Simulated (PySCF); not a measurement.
# What r²SCAN and PBE0 cost for C10H10

C10H10 (SMILES C=CC=C1C=CC(C=C)=C1) has 20 atoms, and is taken here as neutral and with spin multiplicity 1. An NMR calculation at the PBE0/pcSseg-1 level (220 basis functions) took 38 s in PySCF, on 1 thread of an Arm Neoverse V1.

Neighbour distances: C–C 1.33 to 1.47 Å, C–H 1.07 to 1.08 Å. NMR calculation, computed with PySCF 2.14.0 (with in-house routines). Settings: pcSseg-1 (220 functions); density fitting; continuum solvent, cyclohexane. PBE0 took 38 s on 1 thread of an Arm Neoverse V1. Result: mean C shielding 48.8 ppm, mean H shielding 25.18 ppm, HOMO–LUMO gap 3.66 eV.

Another geometry was used too. Neighbour distances: C–C 1.33 to 1.47 Å, C–H 1.08 to 1.09 Å. Single point, computed with PySCF 2.14.0 (with in-house routines). Settings: pcseg-1 (190 functions); density fitting. r²SCAN took 37 s on 1 thread of an Arm Neoverse V1. Result: energy −386.67903 hartree, HOMO–LUMO gap 2.20 eV, dipole 1.33 D.

Each time is the wall time of a single run on a shared host, where other jobs can slow it. Results belong to these settings; their convergence is not shown here.
